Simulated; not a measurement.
# The cost of calculations on AlSiH3O4Cl2

AlSiH3O4Cl2 has 11 atoms, and is taken here as neutral and with spin multiplicity 1. A run at the CCSD(T)/def2-SVP level (143 basis functions) took 28 s, on 8 threads of an AMD EPYC. Every run below took under a minute.

Neighbour distances include: Al–Cl 2.09 Å, Al–Si 2.57 Å, Si–O 1.60 to 1.72 Å, Al–O 1.76 to 1.95 Å. Single points, computed with an electronic-structure code. Each run used 8 threads of an AMD EPYC.

| Method | Basis | Energy (hartree) | Correlation energy (hartree) | HOMO–LUMO gap (eV) | Dipole (D) | Wall time | Notes |
| --- | --- | --- | --- | --- | --- | --- | --- |
| LDA | def2-TZVPP (334 functions) | −1748.35459 | – | 5.79 | – | 9.0 s |  |
| revPBE-D4 | def2-TZVPP (334 functions) | −1755.28633 | – | 5.90 | – | 12 s |  |
| B97M-V | def2-TZVPP (334 functions) | −1755.20399 | – | 6.56 | – | 20 s |  |
| r²SCAN-D4 | def2-TZVPP (334 functions) | −1755.41942 | – | 6.82 | 5.12 | 17 s | also forces |
| HF | def2-mTZVPP (214 functions) | −1751.66617 | – | – | 5.39 | 12 s | unrestricted; also forces |
| HSE06-D4 | def2-TZVPP (334 functions) | −1754.77430 | – | 7.39 | – | 29 s |  |
| PBE0-D4 | def2-TZVPP (334 functions) | −1754.81554 | – | 8.16 | – | 12 s |  |
| r²SCANh-D4 | def2-TZVPP (334 functions) | −1755.39582 | – | 7.61 | – | 17 s |  |
| PBE-QIDH | def2-TZVPP (334 functions) | −1754.44118 | – | – | – | 19 s | 24 frozen orbitals |
| MP2 | def2-TZVPP (334 functions) | −1753.21315 | −1.50454 | – | – | 14 s | 24 frozen orbitals |
| RPA@PBE | def2-TZVPP (334 functions) | −1753.93691 | −2.32572 | – | – | 19 s | 24 frozen orbitals |
| CCSD(T) | def2-SVP (143 functions) | −1752.00942 | −1.20980 | – | – | 28 s | 24 frozen orbitals |

On like hardware and at like settings, PBE-QIDH/def2-TZVPP took about as long as B97M-V/def2-TZVPP, MP2/def2-TZVPP about 0.72 times as long and RPA@PBE/def2-TZVPP about as long. A ratio under one can come from fewer iterations or a quieter host. No ratio to B97M-V/def2-TZVPP is drawn for HSE06-D4/def2-TZVPP or CCSD(T)/def2-SVP, because of different settings or possibly different loads on the hosts.

The CCSD(T)/def2-SVP run was launched with `dft run in.yaml --threads 8 --pin off --events-out ev --progress --plain --max-ram 20889MiB`.

Each time is the wall time of a single run on a host shared with other jobs, which makes it rough. The times of the program are those of a development build of December 2026. Unless noted, its times include a search for a lower state from other starts. The results hold for the settings shown, and need not be converged.
